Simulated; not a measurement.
# Timings for NbAg3Te3: PBE and r²SCAN

The system is a crystal of composition NbAg3Te3. A run at the r²SCAN level (7 atoms, 6×6×6 k mesh) finished in 79 s, on 1 thread of an AMD EPYC 7R43 (Zen 3). Every run below took under five minutes.

Cell: 7 atoms, space group R3m, edges of 5.629 Å, angles of 94.2°, 25.26 Å³ per atom. Single points with forces and stress, computed with an electronic-structure code. Settings: a 6×6×6 k mesh; no spin polarisation. Each run used 1 thread of an AMD EPYC 7R43 (Zen 3).
- PBE (plane waves to 420 eV with PAW): 33 s; no gap, pressure 0.1 GPa, largest force 0.006 eV/Å
- r²SCAN (plane waves to 500 eV with PAW): 79 s; no gap, pressure −0.7 GPa, largest force 0.190 eV/Å

No cost ratio is given, since the runs differ in settings.

The r²SCAN run was launched with `dft run input.yaml --threads 1 --pin off --max-ram 2560MiB --backend cpu --events-out ev --progress --plain --runs-dir out`.

Each time is the wall time of a single run on a host shared with other jobs, which makes it rough. The program was a development build of December 2026, and later builds may differ in speed. Results belong to these settings; their convergence is not shown here.
